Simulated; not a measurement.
Timings for CaMg15O16: r²SCAN and HSE06

The system is a periodic cell of composition CaMg15O16. A run at the HSE06 level (64 atoms, 1×1×1 k mesh) needed 15 s, on one NVIDIA GB300 GPU and 8 threads of an Arm Neoverse V2.

Cell: 64 atoms, space group Cmmm, edges of 8.514 Å, angles of 90°, 9.64 Å³ per atom. Single points with forces, populations and analysis of states, run with an electronic-structure code. Settings: a 1×1×1 k mesh; no spin polarisation. Each one ran with one NVIDIA GB300 GPU and 8 threads of an Arm Neoverse V2.

Method  Basis        Gap (eV)  Largest force (eV/Å)  Wall time
r²SCAN  PAW, 500 eV  5.45      0.112                 3.1 s
HSE06   PAW, 420 eV  6.33      0.086                 15 s

No ratio is drawn from the two times, since the runs differ in settings.

Times are wall-clock times, each measured once on a host shared with other jobs, which makes it rough. Other jobs may have used the GPU too. The times of the program are those of a development build of December 2026. Gaps are read on the k mesh, which can miss the band edges. The 1×1×1 mesh is coarse, and a denser one would cost more. The results hold for the settings shown, and need not be converged.
